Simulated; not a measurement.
Timings for InAl35N36: PBE, HSE06 and more

The system is a supercell of composition InAl35N36 with a charge of +1 per cell. A run at the HSE06 level (72 atoms, 1×1×1 shifted k mesh) finished in 5.7 min, on 8 threads of an Arm Neoverse V1, building on an earlier run. Every run below took under ten minutes.

Cell: 72 atoms, edges of 9.389, 9.389 and 10.035 Å, angles of 90°, 90° and 120°, 10.64 Å³ per atom. Single points with forces, run with an electronic-structure code. Settings: spin-polarised; total moment held. Each one ran with 8 threads of an Arm Neoverse V1.

Method  Basis                         k mesh         Gap (eV)  Largest force (eV/Å)  Net moment (μB)  Wall time  Notes
PBE     PAW (an earlier set), 420 eV  2×2×2 shifted  0.03      0.123                 1.00             85 s       started from an earlier run; also populations, field gradients and analysis of states
r²SCAN  PAW (an earlier set), 500 eV  1×1×1 shifted  0.16      0.166                 1.00             34 s
HSE06   PAW (an earlier set), 420 eV  1×1×1 shifted  0.49      0.613                 1.00             5.7 min    started from an earlier run; also populations, field gradients and analysis of states

No ratio to PBE is drawn for r²SCAN or HSE06, since the runs differ in settings. At one k point in this cell, the results of HSE06 may be off.

The HSE06 run was launched with:
    dft run input.yaml --threads 8 --pin off --max-ram 19783MiB --backend cpu --events-out ev --progress --plain --runs-dir out

Times are wall-clock times, each measured once on a shared host, where other jobs can slow it. The program was a development build of December 2026, and later builds may differ in speed. With spin, its times can include a search for a lower state. Gaps lie between the cell's highest filled and lowest empty level on the k mesh. The 1×1×1 mesh is coarse, and a denser one would cost more. The results hold for the settings shown, and need not be converged.
